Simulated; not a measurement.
What r²SCAN and CCSD(T) cost for C4H10OSi

C4H10OSi (SMILES OC1([SiH3])CCC1) has 16 atoms, and is taken here as neutral and with spin multiplicity 1. A run at the CCSD(T)/def2-SVP level (138 basis functions) needed 1.7 min, on 2 threads of an AMD EPYC (Zen 3).

Neighbour distances include: Si–C 1.91 Å, C–O 1.42 Å, C–C 1.54 to 1.56 Å, Si–H 1.49 to 1.50 Å. Single points, computed with an electronic-structure code. Each run used 2 threads of an AMD EPYC (Zen 3).

Method   Basis                       Energy (hartree)  Correlation energy (hartree)  Wall time  Notes
MP2      def2-TZVPP (337 functions)  −522.19358        −1.05208                      51 s       10 frozen orbitals
CCSD(T)  def2-SVP (138 functions)    −521.72622        −0.94916                      1.7 min    10 frozen orbitals

No cost ratio is given, since the runs differ in settings.

Another geometry was used too. Neighbour distances include: Si–C 1.91 Å, C–O 1.42 Å, C–C 1.53 to 1.55 Å, Si–H 1.46 to 1.47 Å. Single point, computed with an electronic-structure code. Settings: def2-SVP (138 functions); no search from other starts. r²SCAN-D4 took 7.5 s on 2 threads of an AMD EPYC (Zen 3). Result: energy −522.68607 hartree, HOMO–LUMO gap 6.12 eV.

The CCSD(T)/def2-SVP run was launched with:
    dft run input.yaml --threads 2 --pin off --max-ram 5220MiB --events-out events.jsonl --progress --plain --runs-dir runs

Times are wall-clock times, each measured once on a host shared with other jobs, which makes it rough. The program was a development build of December 2026, and later builds may differ in speed. Unless noted, its times include a search for a lower state from other starts. Results belong to these settings; their convergence is not shown here.
